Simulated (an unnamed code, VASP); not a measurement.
# How long does r²SCAN take for Ni2GaO5?

The system is a crystal of composition Ni2GaO5. A run at the r²SCAN level (8 atoms, 8×8×6 k mesh) took 81 s in the unnamed code, on 1 thread of an Intel Xeon 6975P-C (Granite Rapids).

Starting cell: 8 atoms, space group P4/mmm, edges of 3.775, 3.775 and 5.240 Å, angles of 90°, 9.34 Å³ per atom. Relaxation of cell and atoms, computed with VASP 6.6.1. Further output: populations. Settings: plane waves to 600 eV with PAW (Ga_d, Ni, O); a 4×4×3 k mesh; spin-polarised; PBE. Result: relaxed volume 9.64 Å³/atom, no gap, net moment 5.05 μB.

Another cell: 8 atoms, space group P4/mmm, edges of 3.714, 3.714 and 6.551 Å, angles of 90°, 11.29 Å³ per atom. Single point with forces, stress and populations, run with the unnamed code. Settings: plane waves to 500 eV with PAW; an 8×8×6 k mesh; spin-polarised. r²SCAN took 81 s on 1 thread of an Intel Xeon 6975P-C (Granite Rapids). Result: no gap, pressure −1.3 GPa, largest force 0.212 eV/Å, net moment 5.67 μB.

The r²SCAN run was launched with `dft run input.yaml --threads 1 --pin off --max-ram 2560MiB --backend cpu --events-out ev --progress --plain --runs-dir out`.

Each time is the wall time of a single run on a shared host, where other jobs can slow it. The unnamed code was a development build of December 2026, and later builds may differ in speed. With spin, its times can include a search for a lower state. Some runs may not have reached the lowest state. The results hold for the settings shown, and need not be converged.
